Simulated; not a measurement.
# The cost of calculations on C5H4S

C5H4S (SMILES C=C1C=CC1=S) has 10 atoms, and is taken here as neutral and with spin multiplicity 1. A run at the CCSD(T)/def2-SVP level (108 basis functions) finished in 13 s, on 2 threads of an Arm Neoverse V1. Every run below took under a minute.

Neighbour distances: C–S 1.61 Å, C–C 1.33 to 1.51 Å, C–H 1.09 Å. Single points, run with an electronic-structure code. Each run used 2 threads of an Arm Neoverse V1.
- MP2 (def2-TZVPP, 253 functions; 10 frozen orbitals): 11 s; energy −590.12434 hartree, correlation energy −0.94228 hartree
- CCSD(T) (def2-SVP, 108 functions; 10 frozen orbitals): 13 s; energy −589.68028 hartree, correlation energy −0.84931 hartree

No ratio is drawn from the two times, since the runs differ in settings.

Another geometry was used too. Neighbour distances: C–S 1.61 Å, C–C 1.32 to 1.50 Å, C–H 1.07 to 1.08 Å. Single point, run with an electronic-structure code. Settings: def2-SVP (108 functions); no search from other starts. r²SCAN-D4 took 2.3 s on 2 threads of an Arm Neoverse V1. Result: energy −590.62515 hartree.

The CCSD(T)/def2-SVP run was launched with `dft run input.yaml --threads 2 --pin off --max-ram 4350MiB --events-out events.jsonl --progress --plain --runs-dir runs`.

Times are wall-clock times, each measured once on a host shared with other jobs, which makes it rough. The times of the program are those of a development build of December 2026. Unless noted, its times include a search for a lower state from other starts. The results hold for the settings shown, and need not be converged.
